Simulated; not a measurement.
# B2H6S2 at 3 levels of theory: results, times and hardware

B2H6S2 has 10 atoms, and is taken here with a charge of +1 and with spin multiplicity 2. A run at the PBE0-D4/def2-TZVP level (172 basis functions) took 7.5 s, on 4 threads of an Arm Neoverse V2, building on an earlier run. Every run below took under a minute.

Neighbour distances: B–S 1.98 Å, S–H 1.37 Å, B–H 1.22 Å. Single points, run with an electronic-structure code. Settings: def2-TZVP (172 functions); unrestricted; no search from other starts; started from an earlier run. Hardware for each run: 4 threads of an Arm Neoverse V2.
- PBE-D4: 5.5 s; energy −848.97824 hartree
- r²SCAN-D4: 13 s; energy −849.31122 hartree
- PBE0-D4: 7.5 s; energy −849.04957 hartree

No ratio to PBE-D4 is drawn for r²SCAN-D4 or PBE0-D4, because of a start from an earlier run.

The PBE0-D4 run was launched with `dft run in.yaml --threads 4 --pin off --events-out ev --progress --plain --max-ram 3916MiB`.

Each time is the wall time of a single run on a shared host, where other jobs can slow it. The program was a development build of December 2026, and later builds may differ in speed. The results hold for the settings shown, and need not be converged.
